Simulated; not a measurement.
# What PBE and r²SCAN cost for Li2V2O5F2

The system is a periodic cell of composition Li2V2O5F2. A run at the r²SCAN level (22 atoms, 4×4×2 k mesh) took 2.0 min, on 1 thread of an Intel Xeon Platinum 8259CL (Cascade Lake). Every run below took under five minutes.

Cell: 22 atoms, space group P-1, edges of 5.637, 5.990 and 10.132 Å, angles of 75.5°, 89° and 68.1°, 13.92 Å³ per atom. Single points with forces, stress, populations and field gradients, computed with an electronic-structure code. Settings: a 4×4×2 k mesh; no spin polarisation. Hardware for each run: 1 thread of an Intel Xeon Platinum 8259CL (Cascade Lake).
- PBE (plane waves to 420 eV with PAW): 66 s; gap 2.11 eV, pressure −3.4 GPa, largest force 1.287 eV/Å
- r²SCAN (plane waves to 500 eV with PAW): 2.0 min; gap 2.41 eV, pressure −6.9 GPa, largest force 1.902 eV/Å

No cost ratio is given, since the runs differ in settings. The forces show that the atoms are well away from equilibrium.

The r²SCAN run was launched with `dft run input.yaml --threads 1 --pin off --max-ram 2560MiB --backend cpu --events-out ev --progress --plain --runs-dir out`.

Times are wall-clock times, each measured once on a shared host, where other jobs can slow it. The program was a development build of December 2026, and later builds may differ in speed. Gaps are read on the k mesh, which can miss the band edges. Results belong to these settings; their convergence is not shown here.
